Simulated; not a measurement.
# Timings for MgBF2: PBE and r²SCAN

The system is a periodic cell of composition MgBF2. A run at the r²SCAN level (8 atoms, 10×6×4 k mesh) needed 83 s, on 1 thread of an Arm Neoverse V1, building on an earlier run. Every run below took under five minutes.

Cell: 8 atoms, space group P-1, edges of 3.108, 4.353 and 6.662 Å, angles of 94.9°, 96° and 98°, 11.04 Å³ per atom. Single points, computed with an electronic-structure code. Settings: no spin polarisation. Hardware for each run: 1 thread of an Arm Neoverse V1.

| Method | Basis | k mesh | Gap (eV) | Pressure (GPa) | Largest force (eV/Å) | Wall time | Notes |
| --- | --- | --- | --- | --- | --- | --- | --- |
| PBE | PAW, 420 eV | 4×4×2 | 0.73 | 0.2 | 0.549 | 3.6 s | also forces and stress |
| r²SCAN | PAW, 500 eV | 10×6×4 | 0.85 | – | – | 83 s | started from an earlier run; also bands on a path |

No cost ratio is given, since the runs differ in settings. The forces show that the atoms are well away from equilibrium.

The r²SCAN run was launched with `dft run input.yaml --threads 1 --pin off --max-ram 2560MiB --backend cpu --events-out ev --progress --plain --runs-dir out`.

Times are wall-clock times, each measured once on a host shared with other jobs, which makes it rough. The times of the program are those of a development build of December 2026. Gaps are read on the k mesh, which can miss the band edges. Results belong to these settings; their convergence is not shown here.
